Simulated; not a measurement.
# The cost of calculations on C2H8BFSi

C2H8BFSi (SMILES B[SiH](C)CF) has 13 atoms, and is taken here as neutral and with spin multiplicity 1. A run at the CCSD(T)/def2-TZVPP level (278 basis functions) took 4.1 min, on 4 threads of an Arm Neoverse V1.

Neighbour distances include: Si–C 1.87 to 1.90 Å, B–Si 2.01 Å, C–F 1.40 Å, Si–H 1.50 Å. Single points, computed with an electronic-structure code. Hardware for each run: 4 threads of an Arm Neoverse V1.

| Method | Basis | Energy (hartree) | Correlation energy (hartree) | HOMO–LUMO gap (eV) | Dipole (D) | Wall time | Notes |
| --- | --- | --- | --- | --- | --- | --- | --- |
| PBE-D4 | def2-TZVPP (278 functions) | −494.85987 | – | 3.35 | 1.29 | 3.1 s | also forces |
| r²SCAN-D4 | def2-TZVPP (278 functions) | −495.12485 | – | 3.97 | 1.33 | 5.5 s | also forces |
| PBE0-D4 | def2-TZVPP (278 functions) | −494.91290 | – | 5.68 | – | 3.6 s |  |
| ωB97M-V | def2-TZVPP (278 functions) | −495.14610 | – | 9.83 | 1.35 | 14 s | also forces |
| ωB97X-V | def2-TZVPP (278 functions) | −495.15809 | – | 10.28 | – | 9.5 s |  |
| B2PLYP | def2-TZVPP (278 functions) | −494.98056 | – | – | – | 6.5 s | 9 frozen orbitals |
| MP2 | def2-QZVPP (538 functions) | −494.40832 | −0.88224 | – | – | 32 s | 9 frozen orbitals |
| CCSD(T) | def2-TZVPP (278 functions) | −494.41660 | −0.90877 | – | – | 4.1 min | 9 frozen orbitals |

On like hardware and at like settings, r²SCAN-D4/def2-TZVPP took about 1.8 times as long as PBE-D4/def2-TZVPP, and ωB97M-V/def2-TZVPP about 4.3 times. No ratio to PBE-D4/def2-TZVPP is drawn for the other higher levels, since the runs differ in settings.

The CCSD(T)/def2-TZVPP run was launched with `dft run in.yaml --threads 4 --pin off --events-out ev --progress --plain --max-ram 10444MiB`.

Each time is the wall time of a single run on a shared host, where other jobs can slow it. The times of the program are those of a development build of December 2026. Unless noted, its times include a search for a lower state from other starts. The results hold for the settings shown, and need not be converged.
